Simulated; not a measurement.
How long does CCSD(T) take for SiPH4F?

SiPH4F has 7 atoms, and is taken here with a charge of +1 and with spin multiplicity 2. A run at the CCSD(T)/def2-TZVPP level (171 basis functions) finished in 2.1 min, on 2 threads of an Arm Neoverse V1. Every run below took under five minutes.

Neighbour distances: Si–P 2.24 Å, Si–F 1.60 Å, P–H 1.42 Å, Si–H 1.48 Å. Single points, run with an electronic-structure code. Settings: unrestricted. Each run used 2 threads of an Arm Neoverse V1.

Method     Basis                       Energy (hartree)  Correlation energy (hartree)  Wall time  Notes
PBE-D4     def2-TZVPP (171 functions)  −732.44437        –                             5.5 s
r²SCAN-D4  def2-TZVPP (171 functions)  −732.75652        –                             9.5 s
B3LYP-D4   def2-TZVPP (171 functions)  −732.89897        –                             5.5 s
PBE0-D4    def2-TZVPP (171 functions)  −732.50100        –                             6.5 s
ωB97M-V    def2-TZVPP (171 functions)  −732.76657        –                             19 s
B2PLYP     def2-TZVPP (171 functions)  −732.54760        –                             10 s       11 frozen orbitals
MP2        def2-QZVPP (317 functions)  −731.79870        −0.54002                      27 s       11 frozen orbitals
CCSD(T)    def2-TZVPP (171 functions)  −731.78858        −0.55429                      2.1 min    11 frozen orbitals

No ratio to PBE-D4/def2-TZVPP is drawn for the higher levels, because of different settings or searches for a lower state.

The CCSD(T)/def2-TZVPP run was launched with:
    dft run in.yaml --threads 2 --pin off --events-out ev --progress --plain --max-ram 4352MiB

Times are wall-clock times, each measured once on a host shared with other jobs, which makes it rough. The program was a development build of December 2026, and later builds may differ in speed. Unless noted, its times include a search for a lower state from other starts. The results hold for the settings shown, and need not be converged.
